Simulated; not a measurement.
# The cost of calculations on BGeNHCl2

BGeNHCl2 (SMILES Cl[B][N][GeH][Cl]) has 6 atoms, and is taken here as neutral and with spin multiplicity 2. A run at the r²SCAN-D4/def2-SVP level (101 basis functions) finished in 2.9 s, on 2 threads of an Intel Xeon Platinum 8259CL (Cascade Lake).

Neighbour distances include: Ge–Cl 2.15 Å, Ge–N 1.82 Å, B–Cl 1.63 Å, B–N 1.27 Å. Single points, computed with an electronic-structure code. Settings: unrestricted. Each one ran with 2 threads of an Intel Xeon Platinum 8259CL (Cascade Lake).
- r²SCAN-D4 (def2-SVP, 101 functions; no search from other starts): 2.9 s; energy −3076.95828 hartree
- HF (STO-3G, 47 functions): 0.65 s; energy −3039.69689 hartree

No ratio is drawn from the two times, since the runs differ in settings.

The r²SCAN-D4/def2-SVP run was launched with `dft run input.yaml --threads 2 --pin off --max-ram 4350MiB --events-out events.jsonl --progress --plain --runs-dir runs`.

Each time is the wall time of a single run on a shared host, where other jobs can slow it. The times of the program are those of a development build of December 2026. Unless noted, its times include a search for a lower state from other starts. Results belong to these settings; their convergence is not shown here.
